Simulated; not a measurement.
# Timings for C3H10BGaO: HF and r²SCAN

C3H10BGaO (SMILES B[CH2][GaH][CH2]OC) has 16 atoms, and is taken here as neutral and with spin multiplicity 1. A run at the r²SCAN-D4/def2-SVP level (152 basis functions) needed 5.7 s, on 2 threads of an Intel Xeon at 2.5 GHz (Skylake/Cascade Lake). Every run below took under ten seconds.

Neighbour distances include: Ga–C 2.08 Å, C–O 1.39 to 1.42 Å, B–C 1.53 Å, Ga–H 1.60 Å. Single points, run with an electronic-structure code. Hardware for each run: 2 threads of an Intel Xeon at 2.5 GHz (Skylake/Cascade Lake).
- r²SCAN-D4 (def2-SVP, 152 functions; no search from other starts): 5.7 s; energy −2144.65087 hartree, HOMO–LUMO gap 3.17 eV
- HF (STO-3G, 53 functions): 4.2 s; energy −2117.07999 hartree

No ratio is drawn from the two times, since the runs differ in settings.

The r²SCAN-D4/def2-SVP run was launched with `dft run input.yaml --threads 2 --pin off --max-ram 5220MiB --events-out events.jsonl --progress --plain --runs-dir runs`.

Each time is the wall time of a single run on a shared host, where other jobs can slow it. The times of the program are those of a development build of December 2026. Unless noted, its times include a search for a lower state from other starts. Results belong to these settings; their convergence is not shown here.
